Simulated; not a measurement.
How long does CCSDT(Q) take for CHGaP?

CHGaP has 4 atoms, and is taken here as neutral and with spin multiplicity 6, which need not be its ground state. A run at the CCSDT(Q)/cc-pVDZ level (64 basis functions) took 1.8 min, on 1 thread of an Intel Xeon Platinum 8259CL (Cascade Lake). Every run below took under five minutes.

Neighbour distances: Ga–P 2.36 Å, Ga–C 1.99 Å, C–P 1.78 Å, C–H 1.09 Å. Single points, computed with an electronic-structure code.

Method            Basis                    Energy (hartree)  Correlation energy (hartree)  Wall time  Hardware                                             Notes
PBE               cc-pVDZ (64 functions)   −2304.11147       –                             2.5 s      1 thread, Intel Xeon Platinum 8259CL (Cascade Lake)  unrestricted
r²SCAN            cc-pVDZ (64 functions)   −2304.55972       –                             5.0 s      1 thread, Intel Xeon Platinum 8259CL (Cascade Lake)  unrestricted
HF                cc-pVDZ (64 functions)   −2302.20958       –                             2.1 s      1 thread, Intel Xeon Platinum 8259CL (Cascade Lake)  unrestricted
B3LYP             cc-pVDZ (64 functions)   −2304.67245       –                             3.6 s      1 thread, Intel Xeon Platinum 8259CL (Cascade Lake)  unrestricted
PBE0              cc-pVDZ (64 functions)   −2304.18956       –                             4.4 s      1 thread, Intel Xeon Platinum 8259CL (Cascade Lake)  unrestricted
ωB97M-V           cc-pVDZ (64 functions)   −2304.46649       –                             16 s       1 thread, Intel Xeon Platinum 8259CL (Cascade Lake)  unrestricted
B2PLYP            cc-pVDZ (64 functions)   −2304.01777       –                             5.5 s      1 thread, Intel Xeon Platinum 8259CL (Cascade Lake)  20 frozen orbitals; unrestricted
MP2               6-31G (53 functions)     −2302.13345       −0.29166                      3.1 s      1 thread, Intel Xeon Platinum 8259CL (Cascade Lake)  15 frozen orbitals; restricted open-shell
RPA@PBE           cc-pVDZ (64 functions)   −2302.58393       −0.40913                      3.7 s      1 thread, Intel Xeon Platinum 8259CL (Cascade Lake)  20 frozen orbitals; unrestricted
SC-NEVPT2(13,11)  cc-pVDZ (64 functions)   −2302.41819       –                             18 s       1 thread, Intel Xeon Platinum 8259CL (Cascade Lake)  frozen core; restricted open-shell
CCSD(T)           cc-pVDZ (64 functions)   −2302.47070       −0.26112                      8.5 s      1 thread, Intel Xeon Platinum 8259CL (Cascade Lake)  20 frozen orbitals; unrestricted
CCSD(T)           cc-pVTZ (121 functions)  −2302.62786       −0.32134                      8.5 s      1 × NVIDIA H100 + 2 threads, AMD EPYC 7R13 (Zen 3)   20 frozen orbitals; unrestricted; also forces
CCSDT(Q)          cc-pVDZ (64 functions)   −2302.47282       −0.26323                      1.8 min    1 thread, Intel Xeon Platinum 8259CL (Cascade Lake)  20 frozen orbitals; unrestricted

No ratio to PBE/cc-pVDZ is drawn for the higher levels, because of different hardware or settings or searches for a lower state. CCSDT(Q)/cc-pVDZ lies 2.12 millihartree below CCSD(T)/cc-pVDZ.

The CCSDT(Q)/cc-pVDZ run was launched with:
    dft run in.yaml --threads 1 --pin off --events-out ev --progress --plain --max-ram 2393MiB

Times are wall-clock times, each measured once on a host shared with other jobs, which makes it rough. Other jobs may have used the GPU too. The times of the program are those of a development build of December 2026. Unless noted, its times include a search for a lower state from other starts. Results belong to these settings; their convergence is not shown here.
